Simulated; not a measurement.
How long does r²SCAN take for CH5FSi3?

CH5FSi3 (SMILES F[SiH2][SiH]=C=[SiH2]) has 10 atoms, and is taken here as neutral and with spin multiplicity 1. A run at the r²SCAN-D4/def2-SVP level (107 basis functions) needed 1.9 s, on 2 threads of an Arm Neoverse V1. Every run below took under ten seconds.

Neighbour distances: Si–Si 2.31 Å, Si–F 1.63 Å, Si–C 1.77 Å, Si–H 1.47 to 1.48 Å. Single points, computed with an electronic-structure code. Each one ran with 2 threads of an Arm Neoverse V1.

Method     Basis                     Energy (hartree)  Wall time  Notes
r²SCAN-D4  def2-SVP (107 functions)  −1008.80143       1.9 s      no search from other starts
HF         STO-3G (42 functions)     −994.90926        0.26 s

No ratio is drawn from the two times, since the runs differ in settings.

The r²SCAN-D4/def2-SVP run was launched with:
    dft run input.yaml --threads 2 --pin off --max-ram 4350MiB --events-out events.jsonl --progress --plain --runs-dir runs

Times are wall-clock times, each measured once on a shared host, where other jobs can slow it. The program was a development build of December 2026, and later builds may differ in speed. Unless noted, its times include a search for a lower state from other starts. Results belong to these settings; their convergence is not shown here.
